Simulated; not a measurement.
# The cost of calculations on C4H10Si

C4H10Si (SMILES CC1([SiH3])CC1) has 15 atoms, and is taken here as neutral and with spin multiplicity 1. A run at the CCSD(T)/def2-SVP level (124 basis functions) needed 6.3 s, on 2 threads of an Intel Xeon 6975P-C (Granite Rapids). Every run below took under ten seconds.

Neighbour distances: Si–C 1.87 Å, C–C 1.50 to 1.51 Å, Si–H 1.50 Å, C–H 1.09 to 1.10 Å. Single points, computed with an electronic-structure code. Hardware for each run: 2 threads of an Intel Xeon 6975P-C (Granite Rapids).
- MP2 (def2-TZVPP, 306 functions; 9 frozen orbitals): 6.3 s; energy −447.07602 hartree, correlation energy −0.81790 hartree
- CCSD(T) (def2-SVP, 124 functions; 9 frozen orbitals): 6.3 s; energy −446.74946 hartree, correlation energy −0.76057 hartree

No cost ratio is given, since the runs differ in settings.

Another geometry was used too. Neighbour distances: Si–C 1.89 Å, C–C 1.49 to 1.51 Å, Si–H 1.46 to 1.47 Å, C–H 1.08 to 1.09 Å. Single point, run with an electronic-structure code. Settings: def2-SVP (124 functions); no search from other starts. r²SCAN-D4 took 1.2 s on 2 threads of an Intel Xeon 6975P-C (Granite Rapids). Result: energy −447.56657 hartree, HOMO–LUMO gap 7.58 eV.

The CCSD(T)/def2-SVP run was launched with `dft run input.yaml --threads 2 --pin off --max-ram 5220MiB --events-out events.jsonl --progress --plain --runs-dir runs`.

Times are wall-clock times, each measured once on a host shared with other jobs, which makes it rough. The program was a development build of December 2026, and later builds may differ in speed. Unless noted, its times include a search for a lower state from other starts. The results hold for the settings shown, and need not be converged.
